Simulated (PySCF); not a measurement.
# How long does PBE0 take for C6H14GeO?

C6H14GeO (SMILES COC1CC[CH2][GeH2][CH2]1) has 22 atoms, and is taken here as neutral and with spin multiplicity 1. A run at the PBE0/def2-SVP level (200 basis functions) finished in 15 s in PySCF, on 1 thread of an AMD EPYC 7B13 (Zen 3). Every run below took under a minute.

Neighbour distances include: Ge–C 1.98 Å, C–O 1.40 to 1.42 Å, C–C 1.52 to 1.53 Å, Ge–H 1.50 to 1.52 Å. Single points, run with PySCF 2.14.0 (with in-house routines). Settings: density fitting. Each one ran with 1 thread of an AMD EPYC 7B13 (Zen 3).
- OPBE (pcseg-1, 195 functions; continuum solvent, dimethylsulfoxide): 16 s; energy −2389.42149 hartree, HOMO–LUMO gap 6.63 eV, dipole 1.95 D
- PBE0 (def2-SVP, 200 functions): 15 s; energy −2388.16083 hartree, HOMO–LUMO gap 8.91 eV, dipole 1.46 D

No cost ratio is given, since the runs differ in settings.

Each time is the wall time of a single run on a shared host, where other jobs can slow it. The results hold for the settings shown, and need not be converged.
